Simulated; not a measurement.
# Nb2O5: results and run times by method

Nb2O5 has 7 atoms, and is taken here as neutral and with spin multiplicity 3, which need not be its ground state. A run at the PBE0-D4/def2-TZVPD level (280 basis functions) needed 8.5 s, on 4 threads of an AMD EPYC 9R45 (Zen 5). Every run below took under ten seconds.

Neighbour distances: Nb–Nb 3.03 Å, Nb–O 1.71 to 1.96 Å, O–O 1.45 Å. Single points, computed with an electronic-structure code. Settings: def2-TZVPD (280 functions); unrestricted; no search from other starts; core potential. Each run used 4 threads of an AMD EPYC 9R45 (Zen 5).
- PBE-D4 (started from an earlier run): 3.7 s; energy −490.08219 hartree
- r²SCAN-D4 (started from an earlier run): 7.0 s; energy −490.27559 hartree
- PBE0-D4: 8.5 s; energy −489.94423 hartree

No ratio to PBE-D4 is drawn for r²SCAN-D4 or PBE0-D4, because of different settings or a start from an earlier run.

The PBE0-D4 run was launched with `dft run in.yaml --threads 4 --pin off --events-out ev --progress --plain --max-ram 4787MiB`.

Each time is the wall time of a single run on a shared host, where other jobs can slow it. The times of the program are those of a development build of December 2026. The results hold for the settings shown, and need not be converged.
